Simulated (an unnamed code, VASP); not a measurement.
# Hg10S10: results and run times by method

The system is a slab of composition Hg10S10. A run at the HSE06 level (20 atoms, 4×3×1 k mesh) took 36 s in the unnamed code, on one NVIDIA GB300 GPU and 8 threads of an Arm Neoverse V2.

Cell: 20 atoms, edges of 4.156, 5.877 and 31.701 Å, angles of 90°. Single point with forces, populations and analysis of states, run with the unnamed code. Settings: plane waves to 420 eV with PAW; a 4×3×1 k mesh; no spin polarisation. HSE06 took 36 s on one NVIDIA GB300 GPU and 8 threads of an Arm Neoverse V2. Result: gap 0.88 eV, largest force 0.129 eV/Å.

The cell is the same as above. Single point with forces and stress, run with VASP 6.6.1. Settings: plane waves to 400 eV with PAW (Hg, S); a 6×4×1 k mesh; no spin polarisation; PBEsol. Result: gap 0.14 eV, largest force 0.049 eV/Å.

The HSE06 run was launched with `dft run in.yaml --threads 8 --pin off --max-ram 118750MiB --runs-dir r --events-out ev --progress --plain --backend cuda --devices 0,`.

Times are wall-clock times, each measured once on a shared host, where other jobs can slow it. Other jobs may have used the GPU too. The unnamed code was a development build of December 2026, and later builds may differ in speed. Gaps lie between the cell's highest filled and lowest empty level on the k mesh. The results hold for the settings shown, and need not be converged.
